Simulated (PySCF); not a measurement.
# C5H13GeN: results and run times by method

C5H13GeN (SMILES N[CH2][GeH]1[CH2]CC[CH2]1) has 20 atoms, and is taken here as neutral and with spin multiplicity 1. An NMR calculation at the PBE0/pcSseg-1 level (208 basis functions) took 78 s in PySCF, on 1 thread of an Arm Neoverse N1.

Neighbour distances include: Ge–C 1.97 to 1.98 Å, C–N 1.46 Å, C–C 1.53 Å, Ge–H 1.55 Å. NMR calculations, run with PySCF 2.14.0 (with in-house routines). Settings: pcSseg-1 (208 functions); density fitting. Hardware for each run: 1 thread of an Arm Neoverse N1.

| Method | Mean C shielding (ppm) | Mean H shielding (ppm) | HOMO–LUMO gap (eV) | Wall time | Notes |
| --- | --- | --- | --- | --- | --- |
| B97-2 | 159.6 | 30.02 | 7.10 | 71 s |  |
| PBE0 | 161.1 | 29.84 | 7.53 | 78 s | continuum solvent, tetrahydrofuran |

No cost ratio is given, since the runs differ in settings.

Each time is the wall time of a single run on a shared host, where other jobs can slow it. The results hold for the settings shown, and need not be converged.
